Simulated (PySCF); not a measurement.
# The cost of calculations on C4H9NO2Si

C4H9NO2Si (SMILES CO[SiH](C)OCC#N) has 17 atoms, and is taken here as neutral and with spin multiplicity 1. A TDDFT calculation at the PBE0/def2-SVPD level (242 basis functions) needed 57 s in PySCF, on 1 thread of an Intel Xeon Platinum 8488C (Sapphire Rapids).

Neighbour distances include: Si–O 1.62 to 1.63 Å, Si–C 1.89 Å, C–O 1.40 Å, C–N 1.14 Å. TDDFT calculations with polarisability, computed with PySCF 2.14.0 (with in-house routines). Settings: density fitting. Hardware for each run: 1 thread of an Intel Xeon Platinum 8488C (Sapphire Rapids).

| Method | Basis | Lowest singlet excitation (eV) | HOMO–LUMO gap (eV) | Wall time | Notes |
| --- | --- | --- | --- | --- | --- |
| PBE0 | def2-SVPD (242 functions) | 7.22 | 8.41 | 57 s | 6 singlets and 2 triplets |
| ωB97X-D | 3-21G (94 functions) | 7.62 | 12.37 | 25 s | 6 singlets and 5 triplets |

No cost ratio is given, since the runs differ in settings.

Each time is the wall time of a single run on a host shared with other jobs, which makes it rough. Results belong to these settings; their convergence is not shown here.
